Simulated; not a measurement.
Timings for AlSiHS2: r²SCAN, CCSD(T) and more

AlSiHS2 (SMILES [S]1[Al]2[S][SiH]12) has 5 atoms, and is taken here as neutral and with spin multiplicity 3, which need not be its ground state. A run at the CCSD(T)/def2-TZVP level (154 basis functions) finished in 4.0 min, on 1 thread of an AMD EPYC (Zen 3).

Neighbour distances: Si–S 2.20 Å, Al–S 2.25 Å, Al–Si 2.77 Å, Si–H 1.46 Å. Single points, run with an electronic-structure code. Settings: unrestricted. Each run used 1 thread of an AMD EPYC (Zen 3).

Method     Basis                    Energy (hartree)  Wall time  Notes
r²SCAN-D4  def2-SVP (77 functions)  −1328.45774       14 s       no search from other starts
HF         STO-3G (37 functions)    −1311.57072       2.1 s

No ratio is drawn from the two times, since the runs differ in settings. A busy host probably lengthened the run of HF/STO-3G.

Another geometry was used too. Neighbour distances: Si–S 2.16 Å, Al–S 2.22 Å, Al–Si 2.76 Å, Si–H 1.50 Å. Single point, run with an electronic-structure code. Settings: def2-TZVP (154 functions); unrestricted. CCSD(T) (20 frozen orbitals) took 4.0 min on 1 thread of an AMD EPYC (Zen 3). Result: energy −1327.16995 hartree, correlation energy −0.54594 hartree.

The CCSD(T)/def2-TZVP run was launched with:
    dft run input.yaml --threads 1 --pin off --max-ram 2610MiB --events-out events.jsonl --progress --plain --runs-dir runs

Each time is the wall time of a single run on a shared host, where other jobs can slow it. The program was a development build of December 2026, and later builds may differ in speed. Unless noted, its times include a search for a lower state from other starts. Results belong to these settings; their convergence is not shown here.
